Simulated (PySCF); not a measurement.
The cost of calculations on C4H8GeOSi

C4H8GeOSi (SMILES [GeH3][O]C1=CC=C[SiH2]1) has 15 atoms, and is taken here as neutral and with spin multiplicity 1. An NMR calculation at the PBE0/pcSseg-1 level (190 basis functions) needed 49 s in PySCF, on 1 thread of an Arm Neoverse V1. Every run below took under a minute.

Neighbour distances include: Ge–O 1.80 Å, Si–C 1.86 to 1.91 Å, C–O 1.34 Å, C–C 1.35 to 1.47 Å. NMR calculations, run with PySCF 2.14.0 (with in-house routines). Settings: pcSseg-1 (190 functions); density fitting. Each run used 1 thread of an Arm Neoverse V1.

Method  Mean C shielding (ppm)  Mean H shielding (ppm)  HOMO–LUMO gap (eV)  Wall time  Notes
PBE     37.5                    25.72                   2.87                42 s
PBE0    39.5                    25.85                   4.73                49 s       also field gradients, a triplet excitation and fields on a grid

No cost ratio is given, since the runs differ in settings.

Times are wall-clock times, each measured once on a shared host, where other jobs can slow it. Results belong to these settings; their convergence is not shown here.
